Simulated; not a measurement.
What PBE and HSE06 cost for BSn8O16

The system is a supercell of composition BSn8O16 with a charge of +2 per cell. A run at the HSE06 level (25 atoms, 1×1×1 shifted k mesh) finished in 46 s, on 8 threads of an Intel Xeon Platinum 8259CL (Cascade Lake), building on an earlier run. Every run below took under a minute.

Cell: 25 atoms, edges of 6.827, 6.827 and 6.476 Å, angles of 90°, 12.07 Å³ per atom. Single points with forces, run with an electronic-structure code. Settings: a 1×1×1 shifted k mesh; spin-polarised; total moment held. Each run used 8 threads of an Intel Xeon Platinum 8259CL (Cascade Lake).

Method  Basis                         Gap (eV)  Largest force (eV/Å)  Net moment (μB)  Wall time  Notes
LDA     PAW (an earlier set), 420 eV  0.07      0.291                 1.00             3.7 s
PBE     PAW (an earlier set), 550 eV  0.10      0.017                 1.00             5.5 s
r²SCAN  PAW (an earlier set), 500 eV  0.16      0.105                 1.00             8.5 s
HSE06   PAW (an earlier set), 420 eV  0.68      0.246                 1.00             46 s       started from an earlier run; also populations, field gradients and analysis of states

No ratio to PBE is drawn for r²SCAN or HSE06, since the runs differ in settings. The gap is 0.61 eV wider with HSE06 than with LDA. At one k point in this cell, the results of HSE06 may be off.

The HSE06 run was launched with:
    dft run input.yaml --threads 8 --pin off --max-ram 19783MiB --backend cpu --events-out ev --progress --plain --runs-dir out

Times are wall-clock times, each measured once on a shared host, where other jobs can slow it. The program was a development build of December 2026, and later builds may differ in speed. With spin, its times can include a search for a lower state. Gaps lie between the cell's highest filled and lowest empty level on the k mesh. The 1×1×1 mesh is coarse, and a denser one would cost more. Results belong to these settings; their convergence is not shown here.
